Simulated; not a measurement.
# What PBE and PBE0 cost for Ga8N8H22

Ga8N8H22 has 38 atoms, and is taken here with a charge of −1 and with spin multiplicity 2. A run at the PBE0-D4/def2-TZVP level (764 basis functions) took 12 s, on one NVIDIA H100 GPU and 2 threads of an AMD EPYC 7R13 (Zen 3).

Neighbour distances: Ga–N 1.94 to 2.03 Å, Ga–H 1.56 to 1.58 Å, N–H 1.02 to 1.03 Å. Single points, run with an electronic-structure code. Settings: def2-TZVP (764 functions); unrestricted; no search from other starts; density fitting. Each one ran with one NVIDIA H100 GPU and 2 threads of an AMD EPYC 7R13 (Zen 3).

| Method | Energy (hartree) | Wall time | Notes |
| --- | --- | --- | --- |
| PBE-D4 | −15847.94210 | 8.0 s | started from an earlier run |
| HF | −15834.99624 | 7.0 s | started from an earlier run |
| PBE0-D4 | −15848.29250 | 12 s |  |

No ratio to PBE-D4 is drawn for PBE0-D4, since the runs differ in settings. The highest filled level lies above zero in at least one run, where the extra charge is then held only by the finite basis.

The starting geometry is the same as above. Geometry optimisation, run with an electronic-structure code. Settings: def2-SVP (478 functions); unrestricted; no search from other starts; density fitting. r²SCAN-D4 took 1.7 min on one NVIDIA H100 GPU and 2 threads of an AMD EPYC 7R13 (Zen 3). Result: energy −15848.03308 hartree.

The highest filled level lies above zero in at least one run, where the extra charge is then held only by the finite basis.

The PBE0-D4/def2-TZVP run was launched with `dft run in.yaml --threads 2 --pin off --events-out ev --progress --plain --max-ram 32768MiB --backend cuda --devices 0, --max-vram 18GiB`.

Each time is the wall time of a single run on a shared host, where other jobs can slow it. Other jobs may have used the GPU too. The times of the program are those of a development build of December 2026. Results belong to these settings; their convergence is not shown here.
